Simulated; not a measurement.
# Timings for Ga8SbAs7: PBEsol and r²SCAN

The system is a periodic cell of composition Ga8SbAs7. A run at the r²SCAN level (64 atoms, 1×1×1 shifted k mesh) finished in 12 s, on one NVIDIA H100 GPU and 4 threads of an AMD EPYC 7R13 (Zen 3). Every run below took under a minute.

Cell: 64 atoms, space group P1, edges of 11.431 Å, angles of 90°, 23.34 Å³ per atom. Single point with forces, populations and analysis of states, computed with an electronic-structure code. Settings: plane waves to 500 eV with PAW; a 1×1×1 shifted k mesh; no spin polarisation; symmetry off. r²SCAN took 12 s on one NVIDIA H100 GPU and 4 threads of an AMD EPYC 7R13 (Zen 3). Result: gap 1.54 eV, largest force 0.019 eV/Å.

Starting cell: 64 atoms, space group P1, edges of 11.429 Å, angles of 90°, 23.33 Å³ per atom. Relaxation of the atoms and part of the cell, run with an electronic-structure code. Further output: populations. Settings: plane waves to 420 eV with PAW; a 1×1×1 shifted k mesh; no spin polarisation; symmetry off. PBEsol took 16 s on one NVIDIA H100 GPU and 4 threads of an AMD EPYC 7R13 (Zen 3). Result: relaxed volume 23.34 Å³/atom, gap 1.10 eV.

The r²SCAN run was launched with `dft run in.yaml --threads 4 --pin off --max-ram 61750MiB --runs-dir r --events-out ev --progress --plain --backend cuda --devices 0, --max-vram 37GiB`.

Times are wall-clock times, each measured once on a shared host, where other jobs can slow it. Other jobs may have used the GPU too. The times of the program are those of a development build of December 2026. Gaps are read on the k mesh, which can miss the band edges. Results belong to these settings; their convergence is not shown here.
